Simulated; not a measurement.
# How long does r²SCAN take for C4H8SSe?

C4H8SSe (SMILES C=CC([SeH])CS) has 14 atoms, and is taken here as neutral and with spin multiplicity 1. A run at the r²SCAN-D4/def2-SVP level (146 basis functions) took 2.3 s, on 4 threads of an Arm Neoverse V1. Every run below took under ten seconds.

Neighbour distances include: C–Se 2.02 Å, C–S 1.83 Å, C–C 1.32 to 1.52 Å, Se–H 1.45 Å. Single points, run with an electronic-structure code. Hardware for each run: 4 threads of an Arm Neoverse V1.

| Method | Basis | Energy (hartree) | Wall time | Notes |
| --- | --- | --- | --- | --- |
| r²SCAN-D4 | def2-SVP (146 functions) | −2956.28732 | 2.3 s | no search from other starts |
| HF | STO-3G (55 functions) | −2920.95126 | 0.41 s |  |

No ratio is drawn from the two times, since the runs differ in settings.

The r²SCAN-D4/def2-SVP run was launched with `dft run input.yaml --threads 4 --pin off --max-ram 7830MiB --events-out events.jsonl --progress --plain --runs-dir runs`.

Each time is the wall time of a single run on a host shared with other jobs, which makes it rough. The program was a development build of December 2026, and later builds may differ in speed. Unless noted, its times include a search for a lower state from other starts. The results hold for the settings shown, and need not be converged.
